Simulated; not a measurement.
# The cost of calculations on CHAgO

CHAgO (SMILES [CH][O][Ag]) has 4 atoms, and is taken here as neutral and with spin multiplicity 1. A run at the r²SCAN-D4/def2-SVP level (64 basis functions) took 0.82 s, on 2 threads of an Arm Neoverse V2.

Neighbour distances: Ag–O 2.19 Å, C–O 1.22 Å, C–H 1.12 Å. Single points, run with an electronic-structure code. Each one ran with 2 threads of an Arm Neoverse V2.
- r²SCAN-D4 (def2-SVP, 64 functions; no search from other starts; core potential): 0.82 s; energy −260.68223 hartree
- HF (STO-3G, 38 functions): 0.62 s; energy −5258.17578 hartree

No ratio is drawn from the two times, since the runs differ in settings.

The r²SCAN-D4/def2-SVP run was launched with `dft run input.yaml --threads 2 --pin off --max-ram 4350MiB --events-out events.jsonl --progress --plain --runs-dir runs`.

Times are wall-clock times, each measured once on a shared host, where other jobs can slow it. The times of the program are those of a development build of December 2026. Unless noted, its times include a search for a lower state from other starts. The results hold for the settings shown, and need not be converged.
